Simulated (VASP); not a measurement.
How long does r²SCAN take for Hf2Br?

The system is a crystal of composition Hf2Br. A run at the r²SCAN level (6 atoms, 12×12×4 k mesh) took 17 min in VASP, with 1 MPI rank on an AMD EPYC (Zen 5).

Cell: 6 atoms, space group P6_3/mmc, edges of 3.371, 3.371 and 13.621 Å, angles of 90°, 90° and 120°, 22.34 Å³ per atom. Single points with forces and stress, computed with VASP 6.6.1. Settings: a 12×12×4 k mesh; no spin polarisation.

Method  Basis                    Gap (eV)  Pressure (GPa)  Largest force (eV/Å)  Wall time  Hardware
PBE     PAW (Br, Hf_pv), 500 eV  none      −0.4            0.039                 4.2 min    1 MPI rank, Intel Xeon
r²SCAN  PAW (Br, Hf_pv), 550 eV  none      −2.0            0.117                 17 min     1 MPI rank, AMD EPYC (Zen 5)

No ratio is drawn from the two times, since the runs differ in hardware and settings. The time of r²SCAN includes a first step with PBE, which took 3.5 min.

Each step of the r²SCAN run was launched with:
    mpirun -np 1 vasp_std > vasp.out

Each time is the wall time of a single run on a host shared with other jobs, which makes it rough. Results belong to these settings; their convergence is not shown here.
